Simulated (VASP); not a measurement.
# How long does r²SCAN take for Cd10In6P6S10?

The system is an interface cell of composition Cd10In6P6S10. A run at the r²SCAN level (32 atoms, 4×3×1 k mesh) needed 61 min in VASP, with 1 MPI rank on an Intel Xeon.

Cell: 32 atoms, edges of 4.119, 5.824 and 33.151 Å, angles of 90°. Single point with forces and stress, computed with VASP 6.6.1. Settings: plane waves to 440 eV with PAW (Cd, In_d, P, S); a 4×3×1 k mesh; no spin polarisation. r²SCAN took 61 min with 1 MPI rank on an Intel Xeon. Result: gap 0.93 eV, largest force 0.116 eV/Å.

The time of r²SCAN includes a first step with PBE, which took 14 min.

Another structure of this composition: 32 atoms, edges of 4.119, 5.824 and 33.147 Å, angles of 90°. Single point with forces, stress and fields on a grid, computed with VASP 6.6.1. Settings: plane waves to 400 eV with PAW (Cd, In_d, P, S); a 6×4×1 k mesh; no spin polarisation. PBEsol took 23 min with 1 MPI rank on an Intel Xeon. Result: gap 0.35 eV, largest force 0.448 eV/Å.

Each step of the r²SCAN run was launched with `mpirun -np 1 vasp_std > vasp.out`.

Times are wall-clock times, each measured once on a host shared with other jobs, which makes it rough. Gaps lie between the cell's highest filled and lowest empty level on the k mesh. The results hold for the settings shown, and need not be converged.
